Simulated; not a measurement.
# C2H5BOS at 11 levels of theory: results, times and hardware

C2H5BOS (SMILES CC(=O)BS) has 10 atoms, and is taken here as neutral and with spin multiplicity 1. A run at the CCSD(T)/def2-TZVPP level (236 basis functions) took 1.7 min, on 4 threads of an Arm Neoverse V2.

Neighbour distances include: B–S 1.77 Å, C–O 1.22 Å, C–C 1.50 Å, B–C 1.58 Å. Single points, run with an electronic-structure code. Each run used 4 threads of an Arm Neoverse V2.

| Method | Basis | Energy (hartree) | Correlation energy (hartree) | HOMO–LUMO gap (eV) | Dipole (D) | Wall time | Notes |
| --- | --- | --- | --- | --- | --- | --- | --- |
| BLYP-D4 | def2-TZVPP (236 functions) | −577.53603 | – | 3.26 | – | 1.8 s |  |
| revPBE-D4 | def2-TZVPP (236 functions) | −577.48132 | – | 3.23 | – | 1.8 s |  |
| B97M-V | def2-TZVPP (236 functions) | −577.47189 | – | 3.91 | – | 8.0 s |  |
| r²SCAN-D4 | def2-TZVPP (236 functions) | −577.45339 | – | 3.71 | 2.87 | 4.1 s | also forces |
| BHLYP-D4 | def2-TZVPP (236 functions) | −577.48723 | – | 8.19 | – | 2.6 s |  |
| HSE06-D4 | def2-TZVPP (236 functions) | −577.21684 | – | 4.84 | – | 2.7 s |  |
| PBE0-D4 | def2-TZVPP (236 functions) | −577.23452 | – | 5.63 | – | 2.5 s |  |
| B2PLYP | def2-TZVPP (236 functions) | −577.30757 | – | – | – | 4.7 s | 9 frozen orbitals |
| MP2 | def2-QZVPP (448 functions) | −576.73426 | −0.89241 | – | – | 18 s | 9 frozen orbitals |
| RPA@PBE | def2-TZVPP (236 functions) | −577.13754 | −1.37622 | – | – | 4.7 s | 9 frozen orbitals |
| CCSD(T) | def2-TZVPP (236 functions) | −576.73580 | −0.91306 | – | – | 1.7 min | 9 frozen orbitals |

With matching settings and hardware, B2PLYP/def2-TZVPP took about 2.7 times as long as BLYP-D4/def2-TZVPP, RPA@PBE/def2-TZVPP about 2.7 times and CCSD(T)/def2-TZVPP about 60 times. No ratio to BLYP-D4/def2-TZVPP is drawn for r²SCAN-D4/def2-TZVPP or MP2/def2-QZVPP, since the runs differ in settings.

The CCSD(T)/def2-TZVPP run was launched with `dft run in.yaml --threads 4 --pin off --events-out ev --progress --plain --max-ram 10444MiB`.

Times are wall-clock times, each measured once on a host shared with other jobs, which makes it rough. The program was a development build of December 2026, and later builds may differ in speed. Unless noted, its times include a search for a lower state from other starts. Results belong to these settings; their convergence is not shown here.
